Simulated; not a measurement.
Timings for CH4GaIn: HF and r²SCAN

CH4GaIn has 7 atoms, and is taken here as neutral and with spin multiplicity 1. A run at the r²SCAN-D4/def2-SVP level (92 basis functions) needed 1.8 s, on 2 threads of an Arm Neoverse V1. Every run below took under ten seconds.

Neighbour distances include: In–Ga 3.15 Å, In–C 2.28 Å, Ga–C 1.97 Å, In–H 1.76 to 1.77 Å. Single points, run with an electronic-structure code. Each run used 2 threads of an Arm Neoverse V1.

Method     Basis                    Energy (hartree)  Wall time  Notes
r²SCAN-D4  def2-SVP (92 functions)  −2155.12453       1.8 s      no search from other starts; core potential
HF         STO-3G (54 functions)    −7623.31649       0.60 s

No ratio is drawn from the two times, since the runs differ in settings.

The r²SCAN-D4/def2-SVP run was launched with:
    dft run input.yaml --threads 2 --pin off --max-ram 4350MiB --events-out events.jsonl --progress --plain --runs-dir runs

Each time is the wall time of a single run on a shared host, where other jobs can slow it. The program was a development build of December 2026, and later builds may differ in speed. Unless noted, its times include a search for a lower state from other starts. The results hold for the settings shown, and need not be converged.
